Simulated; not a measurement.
# How long does CCSD(T) take for CLiO?

CLiO has 3 atoms, and is taken here with a charge of −1 and with spin multiplicity 1. A run at the CCSD(T)/def2-TZVPPD level (99 basis functions) finished in 2.4 s, on 2 threads of an Intel Xeon 6975P-C (Granite Rapids). Every run below took under ten seconds.

Neighbour distances: C–O 1.13 Å. No bond of normal length joins Li and CO, which come within 4.00 Å. Single points, computed with an electronic-structure code. Settings: def2-TZVPPD (99 functions). Hardware for each run: 2 threads of an Intel Xeon 6975P-C (Granite Rapids).

| Method | Energy (hartree) | Correlation energy (hartree) | HOMO–LUMO gap (eV) | Wall time | Notes |
| --- | --- | --- | --- | --- | --- |
| PBE-D4 | −120.71797 | – | – | 2.2 s |  |
| r²SCAN-D4 | −120.79392 | – | – | 3.2 s |  |
| B3LYP-D4 | −120.87509 | – | – | 0.55 s |  |
| PBE0-D4 | −120.71532 | – | 1.76 | 0.45 s |  |
| ωB97M-V | −120.81959 | – | – | 1.6 s |  |
| CCSD(T) | −120.64511 | −0.44349 | – | 2.4 s | 2 frozen orbitals |

With matching settings and hardware, r²SCAN-D4 took about 1.5 times as long as PBE-D4, ωB97M-V about 0.72 times and CCSD(T) about 1.1 times. A ratio under one can come from fewer iterations or a quieter host. No ratio to PBE-D4 is drawn for B3LYP-D4 or PBE0-D4, because of a very short run. The highest filled level lies above zero in at least one run, where the extra charge is then held only by the finite basis.

The CCSD(T) run was launched with `dft run in.yaml --threads 2 --pin off --events-out ev --progress --plain --max-ram 4352MiB`.

Times are wall-clock times, each measured once on a shared host, where other jobs can slow it. The times of the program are those of a development build of December 2026. Unless noted, its times include a search for a lower state from other starts. The results hold for the settings shown, and need not be converged.
